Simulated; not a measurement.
# The cost of calculations on LiAgF2

The system is a crystal of composition LiAgF2. A run at the r²SCAN level (16 atoms, 4×3×4 k mesh) needed 83 s, on 1 thread of an Intel Xeon Platinum 8488C (Sapphire Rapids). Every run below took under five minutes.

Cell: 16 atoms, space group Pna2_1, edges of 5.699, 7.217 and 5.579 Å, angles of 90°, 14.34 Å³ per atom. Single points with forces, stress, populations and field gradients, computed with an electronic-structure code. Settings: a 4×3×4 k mesh; no spin polarisation. Hardware for each run: 1 thread of an Intel Xeon Platinum 8488C (Sapphire Rapids).
- PBE (plane waves to 420 eV with PAW): 38 s; gap 1.52 eV, pressure −0.5 GPa, largest force 0.044 eV/Å
- r²SCAN (plane waves to 500 eV with PAW): 83 s; gap 1.93 eV, pressure −3.5 GPa, largest force 0.027 eV/Å

No ratio is drawn from the two times, since the runs differ in settings.

The r²SCAN run was launched with `dft run input.yaml --threads 1 --pin off --max-ram 2560MiB --backend cpu --events-out ev --progress --plain --runs-dir out`.

Times are wall-clock times, each measured once on a host shared with other jobs, which makes it rough. The program was a development build of December 2026, and later builds may differ in speed. Gaps are read on the k mesh, which can miss the band edges. Results belong to these settings; their convergence is not shown here.
